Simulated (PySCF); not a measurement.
What KT2 and PBE0 cost for C5H11Ga

C5H11Ga (SMILES [CH3][GaH][CH]1CCC1) has 17 atoms, and is taken here as neutral and with spin multiplicity 1. An NMR calculation at the PBE0/pcSseg-1 level (181 basis functions) finished in 42 s in PySCF, on 1 thread of an Intel Xeon at 2.7 GHz. Every run below took under five minutes.

Neighbour distances: Ga–C 1.97 to 1.98 Å, C–C 1.54 to 1.55 Å, Ga–H 1.58 Å, C–H 1.10 to 1.11 Å. NMR calculations, computed with PySCF 2.14.0 (with in-house routines). Settings: pcSseg-1 (181 functions); density fitting. Each run used 1 thread of an Intel Xeon at 2.7 GHz.

Method  Mean C shielding (ppm)  Mean H shielding (ppm)  HOMO–LUMO gap (eV)  Wall time  Notes
KT2     156.2                   29.02                   3.97                63 s
PBE0    163.0                   29.37                   6.24                42 s       continuum solvent, water

No ratio is drawn from the two times, since the runs differ in settings.

Times are wall-clock times, each measured once on a host shared with other jobs, which makes it rough. The results hold for the settings shown, and need not be converged.
